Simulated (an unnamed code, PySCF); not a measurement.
# The cost of calculations on C4H7Cl

C4H7Cl (SMILES ClC1CCC1) has 12 atoms, and is taken here as neutral and with spin multiplicity 1. An NMR calculation at the PBE0/pcSseg-2 level (285 basis functions) needed 33 s in PySCF, on 1 thread of an Arm Neoverse V1.

Neighbour distances: C–Cl 1.78 Å, C–C 1.53 to 1.54 Å, C–H 1.09 Å. NMR calculations, computed with PySCF 2.14.0 (with in-house routines). Settings: pcSseg-2 (285 functions); density fitting. Each run used 1 thread of an Arm Neoverse V1.
- KT3: 50 s; mean C shielding 142.5 ppm, mean H shielding 29.10 ppm, HOMO–LUMO gap 6.40 eV
- B97-2: 31 s; mean C shielding 146.7 ppm, mean H shielding 29.24 ppm, HOMO–LUMO gap 8.35 eV
- PBE0 (also field gradients): 33 s; mean C shielding 147.8 ppm, mean H shielding 29.13 ppm, HOMO–LUMO gap 8.59 eV
- ωB97X-D: 42 s; mean C shielding 148.6 ppm, mean H shielding 29.30 ppm, HOMO–LUMO gap 12.20 eV

At the same numerical settings on the same kind of machine, ωB97X-D took about 0.83 times as long as KT3. A ratio under one can come from fewer iterations or a quieter host. No ratio to KT3 is drawn for PBE0, since the runs differ in settings.

Neighbour distances: C–Cl 1.78 Å, C–C 1.53 to 1.54 Å, C–H 1.09 Å. Single point, computed with the unnamed code. Settings: def2-SVP (109 functions); no search from other starts. r²SCAN-D4 result: energy −616.42534 hartree.

The r²SCAN-D4/def2-SVP run was launched with `dft run input.yaml --threads 2 --pin off --max-ram 4350MiB --events-out events.jsonl --progress --plain --runs-dir runs`.

Times are wall-clock times, each measured once on a shared host, where other jobs can slow it. The results hold for the settings shown, and need not be converged.
